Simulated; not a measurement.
# What r²SCAN and CCSD(T) cost for C5H6BrNSi

C5H6BrNSi (SMILES [SiH3]c1ccncc1Br) has 14 atoms, and is taken here as neutral and with spin multiplicity 1. A run at the CCSD(T)/def2-SVP level (164 basis functions) finished in 4.7 min, on 2 threads of an AMD EPYC (Zen 3). Every run below took under five minutes.

Neighbour distances include: C–Br 1.89 Å, Si–C 1.89 Å, C–N 1.33 Å, C–C 1.39 to 1.40 Å. Single points, run with an electronic-structure code. Hardware for each run: 2 threads of an AMD EPYC (Zen 3).

| Method | Basis | Energy (hartree) | Correlation energy (hartree) | Wall time | Notes |
| --- | --- | --- | --- | --- | --- |
| MP2 | def2-TZVPP (360 functions) | −3110.09847 | −1.38248 | 81 s | 20 frozen orbitals |
| CCSD(T) | def2-SVP (164 functions) | −3109.25504 | −1.22943 | 4.7 min | 20 frozen orbitals |

No ratio is drawn from the two times, since the runs differ in settings.

Another geometry was used too. Neighbour distances include: C–Br 1.90 Å, Si–C 1.89 Å, C–N 1.32 Å, C–C 1.39 Å. Single point, computed with an electronic-structure code. Settings: def2-SVP (164 functions); no search from other starts. r²SCAN-D4 took 11 s on 2 threads of an AMD EPYC (Zen 3). Result: energy −3111.76941 hartree, HOMO–LUMO gap 4.23 eV.

The CCSD(T)/def2-SVP run was launched with `dft run input.yaml --threads 2 --pin off --max-ram 5220MiB --events-out events.jsonl --progress --plain --runs-dir runs`.

Each time is the wall time of a single run on a host shared with other jobs, which makes it rough. The program was a development build of December 2026, and later builds may differ in speed. Unless noted, its times include a search for a lower state from other starts. The results hold for the settings shown, and need not be converged.
